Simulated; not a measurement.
# The cost of calculations on C5H7BN2

C5H7BN2 (SMILES C=C[BH-](C#N)[N+]#CC) has 15 atoms, and is taken here as neutral and with spin multiplicity 1. A run at the CCSD(T)/def2-SVP level (147 basis functions) finished in 31 s, on 4 threads of an Arm Neoverse V2.

Neighbour distances include: C–N 1.15 to 1.16 Å, C–C 1.34 to 1.44 Å, B–N 1.55 Å, B–C 1.58 to 1.60 Å. Single points, run with an electronic-structure code. Hardware for each run: 4 threads of an Arm Neoverse V2.

| Method | Basis | Energy (hartree) | Correlation energy (hartree) | Wall time | Notes |
| --- | --- | --- | --- | --- | --- |
| MP2 | def2-TZVPP (346 functions) | −328.38392 | −1.28325 | 7.2 s | 8 frozen orbitals |
| CCSD(T) | def2-SVP (147 functions) | −327.88849 | −1.15863 | 31 s | 8 frozen orbitals |

No cost ratio is given, since the runs differ in settings.

Another geometry was used too. Neighbour distances include: C–N 1.15 Å, C–C 1.32 to 1.43 Å, B–N 1.48 Å, B–C 1.56 to 1.61 Å. Single point, computed with an electronic-structure code. Settings: def2-SVP (147 functions); no search from other starts. r²SCAN-D4 took 1.6 s on 4 threads of an Arm Neoverse V2. Result: energy −328.60930 hartree.

The CCSD(T)/def2-SVP run was launched with `dft run input.yaml --threads 4 --pin off --max-ram 7830MiB --events-out events.jsonl --progress --plain --runs-dir runs`.

Times are wall-clock times, each measured once on a shared host, where other jobs can slow it. The program was a development build of December 2026, and later builds may differ in speed. Unless noted, its times include a search for a lower state from other starts. Results belong to these settings; their convergence is not shown here.
